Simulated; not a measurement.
# Timings for Zn16Se17: PBE, HSE06 and more

The system is a supercell of composition Zn16Se17 with a charge of +1 per cell. A run at the HSE06 level (33 atoms, 1×1×1 shifted k mesh) took 6.6 min, on 8 threads of an Arm Neoverse V2, building on an earlier run.

Cell: 33 atoms, edges of 9.812 Å, angles of 109.5°, 22.04 Å³ per atom. Single points with forces, computed with an electronic-structure code. Settings: a 1×1×1 shifted k mesh; spin-polarised; total moment held. Each one ran with 8 threads of an Arm Neoverse V2.
- PBE (plane waves to 550 eV with PAW (an earlier set)): 27 s; gap 0.33 eV, largest force 0.011 eV/Å, net moment 1.00 μB
- r²SCAN (plane waves to 500 eV with PAW (an earlier set)): 37 s; gap 0.45 eV, largest force 0.427 eV/Å, net moment 1.00 μB
- HSE06 (plane waves to 420 eV with PAW (an earlier set); started from an earlier run; also populations, field gradients and analysis of states): 6.6 min; largest force 0.596 eV/Å

No ratio to PBE is drawn for r²SCAN or HSE06, since the runs differ in settings. At one k point in this cell, the results of HSE06 may be off.

The HSE06 run was launched with `dft run input.yaml --threads 8 --pin off --max-ram 19783MiB --backend cpu --events-out ev --progress --plain --runs-dir out`.

Each time is the wall time of a single run on a host shared with other jobs, which makes it rough. The program was a development build of December 2026, and later builds may differ in speed. With spin, its times can include a search for a lower state. Gaps lie between the cell's highest filled and lowest empty level on the k mesh. The 1×1×1 mesh is coarse, and a denser one would cost more. The results hold for the settings shown, and need not be converged.
